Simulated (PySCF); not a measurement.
# The cost of calculations on Si3PN3H10

Si3PN3H10 (SMILES P[SiH]1N[SiH2]N[SiH2]N1) has 17 atoms, and is taken here as neutral and with spin multiplicity 1. An NMR calculation at the PBE0/pcSseg-1 level (197 basis functions) took 28 s in PySCF, on 1 thread of an AMD EPYC 9R14 (Zen 4). Every run below took under a minute.

Neighbour distances include: Si–P 2.24 Å, Si–N 1.72 to 1.73 Å, P–H 1.38 Å, Si–H 1.47 Å. NMR calculations, run with PySCF 2.14.0 (with in-house routines). Settings: density fitting. Each run used 1 thread of an AMD EPYC 9R14 (Zen 4).
- BLYP (STO-3G, 61 functions): 6.0 s; mean H shielding 33.06 ppm, HOMO–LUMO gap 6.50 eV
- PBE0 (pcSseg-1, 197 functions; also field gradients and fields on a grid): 28 s; mean H shielding 28.72 ppm, HOMO–LUMO gap 7.56 eV
- ωB97X (STO-3G, 61 functions; also field gradients): 6.8 s; mean H shielding 33.30 ppm, HOMO–LUMO gap 14.04 eV

No ratio to BLYP/STO-3G is drawn for PBE0/pcSseg-1 or ωB97X/STO-3G, since the runs differ in settings.

Times are wall-clock times, each measured once on a shared host, where other jobs can slow it. Results belong to these settings; their convergence is not shown here.
